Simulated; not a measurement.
Ca8Ti7SbO23 at 2 levels of theory: results, times and hardware

The system is a supercell of composition Ca8Ti7SbO23. A run at the r²SCAN level (39 atoms, 1×1×1 shifted k mesh) finished in 69 s, on 8 threads of an Arm Neoverse V1. Every run below took under five minutes.

Starting cell: 39 atoms, edges of 7.683 Å, angles of 90°, 11.63 Å³ per atom. Relaxation of the atoms, computed with an electronic-structure code. Further output: populations. Settings: plane waves to 420 eV with PAW; a 1×1×1 shifted k mesh; spin-polarised; symmetry off. PBEsol took 94 s on 8 threads of an Intel Xeon 6975P-C (Granite Rapids). Result: gap 0.14 eV, net moment 1.00 μB.

Cell: 39 atoms, edges of 7.683 Å, angles of 90°, 11.63 Å³ per atom. Its atoms' positions may differ from those above. Single point with forces, populations and analysis of states, run with an electronic-structure code. Settings: plane waves to 500 eV with PAW; a 1×1×1 shifted k mesh; spin-polarised; symmetry off. r²SCAN took 69 s on 8 threads of an Arm Neoverse V1. Result: gap 0.18 eV, largest force 0.228 eV/Å, net moment 1.00 μB.

The r²SCAN run was launched with:
    dft run in.yaml --threads 8 --pin off --max-ram 13300MiB --runs-dir r --events-out ev --progress --plain

Each time is the wall time of a single run on a host shared with other jobs, which makes it rough. The program was a development build of December 2026, and later builds may differ in speed. With spin, its times can include a search for a lower state. Gaps lie between the cell's highest filled and lowest empty level on the k mesh. The 1×1×1 mesh is coarse, and a denser one would cost more. Results belong to these settings; their convergence is not shown here.
